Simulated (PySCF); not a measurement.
The cost of calculations on C4H14BN2

C4H14BN2 (SMILES CN(C)[BH2-]N(C)C) has 21 atoms, and is taken here with a charge of −1 and with spin multiplicity 1. A run at the CAM-B3LYP-D3(BJ)/ma-def2-SVP level (196 basis functions) took 12 s in PySCF, on 1 thread of an Arm Neoverse V2.

Neighbour distances: C–N 1.42 to 1.43 Å, B–N 1.54 Å, C–H 1.10 to 1.12 Å, B–H 1.27 Å. Single points, computed with PySCF 2.14.0 (with in-house routines). Settings: ma-def2-SVP (196 functions); density fitting. Each one ran with 1 thread of an Arm Neoverse V2.

Method            Energy (hartree)  HOMO–LUMO gap (eV)  Wall time
BP86              −295.03261        3.05                23 s
CAM-B3LYP-D3(BJ)  −294.88327        6.26                12 s
ωB97X-D3(BJ)      −295.20501        7.96                11 s

No ratio to BP86 is drawn for CAM-B3LYP-D3(BJ) or ωB97X-D3(BJ), since the runs differ in settings. The highest filled level lies above zero in at least one run, where the extra charge is then held only by the finite basis.

Each time is the wall time of a single run on a host shared with other jobs, which makes it rough. The results hold for the settings shown, and need not be converged.
